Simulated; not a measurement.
# What PBE and RPA@PBE cost for Au5O2

Au5O2 has 7 atoms, and is taken here with a charge of +1 and with spin multiplicity 1. A run at the RPA@PBE/def2-TZVP level (262 basis functions) took 17 s, on 4 threads of an Arm Neoverse V2, building on an earlier run. Every run below took under a minute.

Neighbour distances: Au–Au 3.16 to 3.24 Å, Au–O 2.01 to 2.02 Å. Single points, run with an electronic-structure code. Settings: def2-TZVP (262 functions); no search from other starts; core potential; started from an earlier run. Each run used 4 threads of an Arm Neoverse V2.

| Method | Energy (hartree) | Correlation energy (hartree) | HOMO–LUMO gap (eV) | Wall time | Notes |
| --- | --- | --- | --- | --- | --- |
| PBE-D4 | −828.96829 | – | 1.15 | 5.5 s | also forces |
| revPBE-D4 | −829.30469 | – | 1.19 | 4.0 s |  |
| B97M-V | −828.79071 | – | 1.42 | 20 s |  |
| r²SCAN-D4 | −829.11701 | – | 1.50 | 9.5 s |  |
| B3LYP-D4 | −829.14369 | – | 2.70 | 7.5 s |  |
| PBE0-D4 | −828.70389 | – | 3.17 | 9.5 s |  |
| MP2 | −826.05430 | −2.59950 | – | 9.0 s | 2 frozen orbitals |
| RPA@PBE | −826.69509 | −3.43560 | – | 17 s | 2 frozen orbitals |

No ratio to PBE-D4 is drawn for the higher levels, since the runs differ in settings.

The RPA@PBE run was launched with `dft run in.yaml --threads 4 --pin off --events-out ev --progress --plain --max-ram 4787MiB`.

Each time is the wall time of a single run on a host shared with other jobs, which makes it rough. The program was a development build of December 2026, and later builds may differ in speed. The results hold for the settings shown, and need not be converged.
